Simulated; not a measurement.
# The cost of calculations on BaF2

The system is a crystal of composition BaF2. A relaxation of cell and atoms at the r²SCAN+rVV10 level (3 atoms, 12×12×4 k mesh) took 1.7 min, on 2 threads of an Arm Neoverse V2. Every run below took under five minutes.

Starting cell: 3 atoms, space group P-6m2, edges of 3.898, 3.898 and 6.698 Å, angles of 90°, 90° and 120°, 29.37 Å³ per atom. Relaxation of cell and atoms, run with an electronic-structure code. Settings: plane waves to 500 eV with PAW; a 12×12×4 k mesh; no spin polarisation. r²SCAN+rVV10 took 1.7 min on 2 threads of an Arm Neoverse V2. Result: relaxed volume 26.03 Å³/atom, gap 5.89 eV.

Starting cell: 6 atoms, space group P1, edges of 7.786, 3.902 and 6.646 Å, angles of 90.8°, 89.3° and 119.6°, 29.25 Å³ per atom. Relaxation of cell and atoms, computed with an electronic-structure code. Further output: fields on a grid. Settings: plane waves to 420 eV with PAW; a 6×6×4 k mesh; no spin polarisation. PBEsol took 3.9 min on 2 threads of an Arm Neoverse V2. Result: relaxed volume 30.03 Å³/atom, gap 5.62 eV.

The r²SCAN+rVV10 run was launched with `dft run input.yaml --threads 2 --pin off --max-ram 2211MiB --backend cpu --events-out ev --progress --plain --runs-dir out`.

Times are wall-clock times, each measured once on a shared host, where other jobs can slow it. The times of the program are those of a development build of December 2026. Gaps are read on the k mesh, which can miss the band edges. The results hold for the settings shown, and need not be converged.
